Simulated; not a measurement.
# AlSi2PH6 at 2 levels of theory: results, times and hardware

AlSi2PH6 has 10 atoms, and is taken here as neutral and with spin multiplicity 1. A run at the r²SCAN-D4/def2-SVP level (102 basis functions) took 1.2 s, on 2 threads of an Intel Xeon 6975P-C (Granite Rapids). Every run below took under ten seconds.

Neighbour distances include: Si–P 2.21 to 2.33 Å, Al–Si 2.47 to 2.53 Å, P–H 1.37 Å, Si–H 1.48 to 1.49 Å. Single points, computed with an electronic-structure code. Hardware for each run: 2 threads of an Intel Xeon 6975P-C (Granite Rapids).

| Method | Basis | Energy (hartree) | HOMO–LUMO gap (eV) | Wall time | Notes |
| --- | --- | --- | --- | --- | --- |
| r²SCAN-D4 | def2-SVP (102 functions) | −1165.84179 | 1.86 | 1.2 s | no search from other starts |
| HF | STO-3G (42 functions) | −1150.55716 | – | 0.14 s |  |

No cost ratio is given, since the runs differ in settings.

The r²SCAN-D4/def2-SVP run was launched with `dft run input.yaml --threads 2 --pin off --max-ram 4350MiB --events-out events.jsonl --progress --plain --runs-dir runs`.

Each time is the wall time of a single run on a shared host, where other jobs can slow it. The program was a development build of December 2026, and later builds may differ in speed. Unless noted, its times include a search for a lower state from other starts. Results belong to these settings; their convergence is not shown here.
